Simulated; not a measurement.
# Timings for SnO2: PBE, HSE06 and more

The system is a crystal of composition SnO2. A run at the HSE06 level (3 atoms, 6×6×4 k mesh) took 14 min, on 1 thread of an Intel Xeon at 2.5 GHz (Skylake/Cascade Lake).

Cell: 3 atoms, space group P-3m1, edges of 3.216, 3.216 and 4.600 Å, angles of 90°, 90° and 60°, 13.74 Å³ per atom. Single points, run with an electronic-structure code. Settings: no spin polarisation. Each one ran with 1 thread of an Intel Xeon at 2.5 GHz (Skylake/Cascade Lake).

| Method | Basis | k mesh | Gap (eV) | Pressure (GPa) | Largest force (eV/Å) | Wall time | Notes |
| --- | --- | --- | --- | --- | --- | --- | --- |
| PBE-D3(BJ) | PAW, 420 eV | 10×10×6 | 1.88 | 0.0 | 0.000 | 1.8 min | also forces, stress, bands on a path, DOS, Bader charges, populations and fields on a grid |
| r²SCAN | PAW, 500 eV | 10×10×6 | 2.38 | – | – | 21 s | started from an earlier run; also analysis of states |
| HSE06 | PAW, 420 eV | 6×6×4 | 3.41 | −6.2 | 0.766 | 14 min | also forces, stress, bands on a path, DOS, populations and fields on a grid |

No ratio to PBE-D3(BJ) is drawn for r²SCAN or HSE06, since the runs differ in settings.

Starting cell: 6 atoms, space group R-3m, edges of 3.211, 3.211 and 9.050 Å, angles of 100.2°, 100.2° and 60°, 13.18 Å³ per atom. Relaxation of cell and atoms, computed with an electronic-structure code. Further output: fields on a grid. Settings: plane waves to 500 eV with PAW; an 8×8×4 k mesh; no spin polarisation. r²SCAN+rVV10 took 4.5 min on 2 threads of an Intel Xeon at 2.5 GHz (Skylake/Cascade Lake). Result: relaxed volume 12.43 Å³/atom, gap 2.23 eV.

The HSE06 run was launched with `dft run input.yaml --threads 1 --pin off --max-ram 2560MiB --backend cpu --events-out ev --progress --plain --runs-dir out`.

Times are wall-clock times, each measured once on a shared host, where other jobs can slow it. The program was a development build of December 2026, and later builds may differ in speed. Gaps are read on the k mesh, which can miss the band edges. The results hold for the settings shown, and need not be converged.
